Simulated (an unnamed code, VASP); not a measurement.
# How long does HSE06 take for In4Ga4Sb4As4?

The system is an interface cell of composition In4Ga4Sb4As4. A run at the HSE06 level (16 atoms, 4×4×1 k mesh) took 1.8 min in the unnamed code, on one NVIDIA H100 GPU and 4 threads of an AMD EPYC 7R13 (Zen 3).

Cell: 16 atoms, edges of 4.323, 4.323 and 24.339 Å, angles of 90°. Single points with forces, populations and analysis of states, run with the unnamed code. Settings: a 4×4×1 k mesh; no spin polarisation. Each one ran with one NVIDIA H100 GPU and 4 threads of an AMD EPYC 7R13 (Zen 3).
- r²SCAN (plane waves to 500 eV with PAW): 39 s; gap 0.03 eV, largest force 0.035 eV/Å
- HSE06 (plane waves to 420 eV with PAW; also fields on a grid): 1.8 min; gap 0.33 eV, largest force 0.093 eV/Å

No cost ratio is given, since the runs differ in settings. A busy host probably lengthened the run of r²SCAN.

Another structure of this composition: 16 atoms, edges of 4.384, 6.200 and 17.536 Å, angles of 90°. Single point with forces and stress, run with VASP 6.6.1. Settings: plane waves to 400 eV with PAW (As, Ga_d, In_d, Sb); a 6×6×2 k mesh; no spin polarisation; PBE with 1 MPI rank on an AMD EPYC (Zen 5). Result: no gap, largest force 0.025 eV/Å.

The HSE06 run was launched with `dft run in.yaml --threads 4 --pin off --max-ram 61750MiB --runs-dir r --events-out ev --progress --plain --backend cuda --devices 0, --max-vram 37GiB`.

Each time is the wall time of a single run on a shared host, where other jobs can slow it. Other jobs may have used the GPU too. The unnamed code was a development build of December 2026, and later builds may differ in speed. Gaps lie between the cell's highest filled and lowest empty level on the k mesh. Results belong to these settings; their convergence is not shown here.
